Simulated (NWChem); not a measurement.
How long does B3LYP take for C5H8?

C5H8 (SMILES CC=C=CC) has 13 atoms, and is taken here as neutral and with spin multiplicity 3, which need not be its ground state. A run at the B3LYP/6-31G* level (86 basis functions) took 84 s in NWChem, on 1 thread of an Intel Xeon 6975P-C (Granite Rapids). Every run below took under five minutes.

Neighbour distances: C–C 1.30 to 1.50 Å, C–H 1.09 Å. Single points, computed with NWChem 7.3.0. Settings: unrestricted.

Method  Basis                  Energy (hartree)  Dipole (D)  Wall time  Hardware
HF      3-21G (61 functions)   −192.71751        –           26 s       1 thread, Intel Xeon Platinum 8259CL (Cascade Lake)
B3LYP   6-31G* (86 functions)  −195.09439        0.25        84 s       1 thread, Intel Xeon 6975P-C (Granite Rapids)
M06-2X  6-31G* (86 functions)  −194.97639        0.26        2.7 min    1 thread, Intel Xeon 6975P-C (Granite Rapids)
PBE0    6-31G* (86 functions)  −194.84433        0.27        86 s       1 thread, Intel Xeon 6975P-C (Granite Rapids)

No ratio to HF/3-21G is drawn for B3LYP/6-31G*, M06-2X/6-31G* or PBE0/6-31G*, since the runs differ in hardware and settings. ⟨S²⟩ of the unrestricted determinant reaches 2.19, against 2.00 for a pure spin state.

The B3LYP/6-31G* run was launched with:
    nwchem run.nw > run.out

Each time is the wall time of a single run on a shared host, where other jobs can slow it. The results hold for the settings shown, and need not be converged.
